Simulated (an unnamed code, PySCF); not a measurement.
# Timings for C5H7F2NO: KT3, PBE0 and more

C5H7F2NO (SMILES CC(CC(F)F)=NC=O) has 16 atoms, and is taken here as neutral and with spin multiplicity 1. A TDDFT calculation at the PBE0/def2-SVPD level (245 basis functions) finished in 92 s in PySCF, on 1 thread of an Arm Neoverse N1.

Neighbour distances include: C–F 1.35 Å, C–O 1.20 Å, C–N 1.25 to 1.35 Å, C–C 1.49 to 1.53 Å. TDDFT calculations with polarisability, run with PySCF 2.14.0 (with in-house routines). Settings: density fitting. Each run used 1 thread of an Arm Neoverse N1.

| Method | Basis | Lowest singlet excitation (eV) | HOMO–LUMO gap (eV) | Wall time | Notes |
| --- | --- | --- | --- | --- | --- |
| KT3 | pcSseg-1 (188 functions) | 3.93 | 3.87 | 62 s | 1 singlet and 5 triplets |
| PBE0 | def2-SVPD (245 functions) | 4.63 | 6.35 | 92 s | 6 singlets and 2 triplets; also fields on a grid |

No ratio is drawn from the two times, since the runs differ in settings.

Another geometry was used too. Neighbour distances include: C–F 1.35 to 1.36 Å, C–O 1.20 Å, C–N 1.26 to 1.35 Å, C–C 1.49 to 1.53 Å. Single point, computed with the unnamed code. Settings: def2-SVP (161 functions); no search from other starts. r²SCAN-D4 result: energy −523.73105 hartree.

The r²SCAN-D4/def2-SVP run was launched with `dft run input.yaml --threads 4 --pin off --max-ram 7830MiB --events-out events.jsonl --progress --plain --runs-dir runs`.

Each time is the wall time of a single run on a host shared with other jobs, which makes it rough. The unnamed code was a development build of December 2026. The results hold for the settings shown, and need not be converged.
